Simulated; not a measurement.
# What PBE and HSE06 cost for Si128C127

The system is a supercell of composition Si128C127 with a charge of −3 per cell. A run at the HSE06 level (255 atoms, 1×1×1 shifted k mesh) took 7.0 min, on one NVIDIA GB300 GPU and 32 threads of an Arm Neoverse V2. Every run below took under ten minutes.

Cell: 255 atoms, edges of 12.312, 10.663 and 20.152 Å, angles of 90°, 10.37 Å³ per atom. Single points with forces, populations and analysis of states, run with an electronic-structure code. Settings: a 1×1×1 shifted k mesh; spin-polarised; symmetry off.

| Method | Basis | Gap (eV) | Largest force (eV/Å) | Net moment (μB) | Wall time | Hardware |
| --- | --- | --- | --- | --- | --- | --- |
| LDA | PAW, 420 eV | none | 0.135 | 0.00 | 33 s | 1 × NVIDIA H100 + 4 threads, AMD EPYC 7R13 (Zen 3) |
| PBE | PAW, 420 eV | 0.01 | 0.156 | 0.30 | 52 s | 1 × NVIDIA H100 + 4 threads, AMD EPYC 7R13 (Zen 3) |
| r²SCAN | PAW, 500 eV | 0.02 | 0.451 | 0.55 | 53 s | 1 × NVIDIA H100 + 4 threads, AMD EPYC 7R13 (Zen 3) |
| HSE06 | PAW, 420 eV | – | 0.320 | – | 7.0 min | 1 × NVIDIA GB300 + 32 threads, Arm Neoverse V2 |

No ratio to PBE is drawn for r²SCAN or HSE06, since the runs differ in hardware or settings. At one k point in this cell, the results of HSE06 may be off.

The HSE06 run was launched with `dft run in.yaml --threads 32 --pin off --max-ram 171000MiB --runs-dir r --events-out ev --progress --plain --backend cuda --devices 0,`.

Times are wall-clock times, each measured once on a host shared with other jobs, which makes it rough. Other jobs may have used the GPU too. The program was a development build of December 2026, and later builds may differ in speed. With spin, its times can include a search for a lower state. Gaps lie between the cell's highest filled and lowest empty level on the k mesh. The 1×1×1 mesh is coarse, and a denser one would cost more. Some runs may not have reached the lowest state. Results belong to these settings; their convergence is not shown here.
